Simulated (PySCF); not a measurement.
# C3H9BF3NO: results and run times by method

C3H9BF3NO (SMILES [BH3-][NH+](C)COC(F)(F)F) has 18 atoms, and is taken here as neutral and with spin multiplicity 1. A TDDFT calculation at the B3LYP/def2-SVPD level (264 basis functions) needed 91 s in PySCF, on 1 thread of an AMD EPYC. Every run below took under five minutes.

Neighbour distances include: C–F 1.32 to 1.34 Å, C–O 1.34 to 1.42 Å, C–N 1.45 to 1.47 Å, B–N 1.64 Å. TDDFT calculation with polarisability, computed with PySCF 2.14.0 (with in-house routines). Settings: def2-SVPD (264 functions); density fitting; continuum solvent, benzene. B3LYP (6 singlets) took 91 s on 1 thread of an AMD EPYC. Result: lowest singlet excitation 7.19 eV, HOMO–LUMO gap 8.09 eV.

The geometry is the same as above. NMR calculation, computed with PySCF 2.14.0 (with in-house routines). Settings: pcSseg-1 (198 functions); density fitting; continuum solvent, dimethylsulfoxide. PBE0 took 56 s on 1 thread of an AMD EPYC. Result: mean C shielding 102.6 ppm, mean H shielding 28.43 ppm, HOMO–LUMO gap 9.74 eV.

Each time is the wall time of a single run on a shared host, where other jobs can slow it. Results belong to these settings; their convergence is not shown here.
